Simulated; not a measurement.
# C5H8Ge: results and run times by method

C5H8Ge (SMILES C#[C][GeH2][CH]1CC1) has 14 atoms, and is taken here as neutral and with spin multiplicity 1. A run at the r²SCAN-D4/def2-SVP level (142 basis functions) took 2.1 s, on 4 threads of an Arm Neoverse V1. Every run below took under ten seconds.

Neighbour distances: Ge–C 1.90 to 1.95 Å, C–C 1.20 to 1.50 Å, Ge–H 1.50 Å, C–H 1.05 to 1.08 Å. Single points, run with an electronic-structure code. Each one ran with 4 threads of an Arm Neoverse V1.

| Method | Basis | Energy (hartree) | Wall time | Notes |
| --- | --- | --- | --- | --- |
| r²SCAN-D4 | def2-SVP (142 functions) | −2271.70995 | 2.1 s | no search from other starts |
| HF | STO-3G (51 functions) | −2243.35576 | 0.24 s |  |

No ratio is drawn from the two times, since the runs differ in settings.

The r²SCAN-D4/def2-SVP run was launched with `dft run input.yaml --threads 4 --pin off --max-ram 7830MiB --events-out events.jsonl --progress --plain --runs-dir runs`.

Each time is the wall time of a single run on a host shared with other jobs, which makes it rough. The program was a development build of December 2026, and later builds may differ in speed. Unless noted, its times include a search for a lower state from other starts. The results hold for the settings shown, and need not be converged.
